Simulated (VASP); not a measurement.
# The cost of calculations on FeAg2

The system is a periodic cell of composition FeAg2. A run at the r²SCAN level (3 atoms, 3×3×1 k mesh) needed 4.3 min in VASP, with 1 MPI rank on an Intel Xeon. Every run below took under five minutes.

Cell: 3 atoms, edges of 4.037, 3.721 and 6.397 Å, angles of 85.7°, 89.4° and 120.8°, 27.38 Å³ per atom. Single points with forces, stress and populations, run with VASP 6.6.1. Settings: a 3×3×1 k mesh; spin-polarised. Hardware for each run: 1 MPI rank on an Intel Xeon.
- PBE (plane waves to 600 eV with PAW (Ag, Fe)): 45 s; no gap, pressure −6.7 GPa, largest force 0.159 eV/Å, net moment 2.85 μB
- r²SCAN (plane waves to 660 eV with PAW (Ag, Fe)): 4.3 min; no gap, pressure −7.3 GPa, largest force 0.182 eV/Å, net moment 3.22 μB

No cost ratio is given, since the runs differ in settings. The time of r²SCAN includes a first step with PBE, which took 33 s.

Each step of the r²SCAN run was launched with `mpirun -np 1 vasp_std > vasp.out`.

Each time is the wall time of a single run on a host shared with other jobs, which makes it rough. The 3×3×1 mesh is coarse, and a denser one would cost more. Results belong to these settings; their convergence is not shown here.
